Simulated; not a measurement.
# La8HfAl7O24: results and run times by method

The system is a supercell of composition La8HfAl7O24 with a charge of +1 per cell. A run at the HSE06 level (40 atoms, 1×1×1 shifted k mesh) finished in 24 s, on one NVIDIA H100 GPU and 2 threads of an AMD EPYC 7R13 (Zen 3). Every run below took under a minute.

Cell: 40 atoms, edges of 7.544 Å, angles of 90°, 10.73 Å³ per atom. Single point with forces, populations and analysis of states, run with an electronic-structure code. Settings: plane waves to 420 eV with PAW; a 1×1×1 shifted k mesh; no spin polarisation; symmetry off. HSE06 took 24 s on one NVIDIA H100 GPU and 2 threads of an AMD EPYC 7R13 (Zen 3). Result: gap 6.48 eV, largest force 0.078 eV/Å.

Starting cell: 40 atoms, edges of 7.544 Å, angles of 90°, 10.73 Å³ per atom. Its atoms' positions may differ from those above. Relaxation of the atoms, computed with an electronic-structure code. Further output: populations. Settings: plane waves to 420 eV with PAW; a 1×1×1 shifted k mesh; no spin polarisation; symmetry off. PBEsol took 24 s on one NVIDIA H100 GPU and 2 threads of an AMD EPYC 7R13 (Zen 3). Result: gap 4.63 eV.

The HSE06 run was launched with `dft run in.yaml --threads 2 --pin off --max-ram 30400MiB --runs-dir r --events-out ev --progress --plain --backend cuda --devices 0, --max-vram 18GiB`.

Times are wall-clock times, each measured once on a host shared with other jobs, which makes it rough. Other jobs may have used the GPU too. The program was a development build of December 2026, and later builds may differ in speed. Gaps lie between the cell's highest filled and lowest empty level on the k mesh. The 1×1×1 mesh is coarse, and a denser one would cost more. Results belong to these settings; their convergence is not shown here.
